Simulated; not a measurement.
# How long does r²SCAN take for InBGeH4Cl?

InBGeH4Cl has 8 atoms, and is taken here with a charge of +1 and with spin multiplicity 1. A run at the r²SCAN-D4/def2-SVP level (110 basis functions) took 1.2 s, on 2 threads of an Intel Xeon 6975P-C (Granite Rapids). Every run below took under ten seconds.

Neighbour distances include: In–Cl 2.77 Å, Ge–Cl 2.37 Å, B–Cl 1.94 Å, Ge–H 1.62 Å. Single points, computed with an electronic-structure code. Each run used 2 threads of an Intel Xeon 6975P-C (Granite Rapids).
- r²SCAN-D4 (def2-SVP, 110 functions; no search from other starts; core potential): 1.2 s; energy −2753.95337 hartree, HOMO–LUMO gap 3.53 eV
- HF (STO-3G, 63 functions): 0.46 s; energy −8215.75189 hartree

No cost ratio is given, since the runs differ in settings.

The r²SCAN-D4/def2-SVP run was launched with `dft run input.yaml --threads 2 --pin off --max-ram 4350MiB --events-out events.jsonl --progress --plain --runs-dir runs`.

Each time is the wall time of a single run on a host shared with other jobs, which makes it rough. The program was a development build of December 2026, and later builds may differ in speed. Unless noted, its times include a search for a lower state from other starts. Results belong to these settings; their convergence is not shown here.
